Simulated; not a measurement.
# How long does r²SCAN take for C3H9NO2Si?

C3H9NO2Si (SMILES O[SiH](O)NC1CC1) has 16 atoms, and is taken here as neutral and with spin multiplicity 1. A run at the r²SCAN-D4/def2-SVP level (147 basis functions) took 2.4 s, on 4 threads of an Arm Neoverse V1. Every run below took under ten seconds.

Neighbour distances include: Si–O 1.62 to 1.63 Å, Si–N 1.72 Å, C–N 1.42 Å, C–C 1.49 to 1.51 Å. Single points, computed with an electronic-structure code. Hardware for each run: 4 threads of an Arm Neoverse V1.
- r²SCAN-D4 (def2-SVP, 147 functions; no search from other starts): 2.4 s; energy −613.96594 hartree
- HF (STO-3G, 48 functions): 0.22 s; energy −604.49068 hartree

No ratio is drawn from the two times, since the runs differ in settings.

The r²SCAN-D4/def2-SVP run was launched with `dft run input.yaml --threads 4 --pin off --max-ram 7830MiB --events-out events.jsonl --progress --plain --runs-dir runs`.

Each time is the wall time of a single run on a host shared with other jobs, which makes it rough. The times of the program are those of a development build of December 2026. Unless noted, its times include a search for a lower state from other starts. Results belong to these settings; their convergence is not shown here.
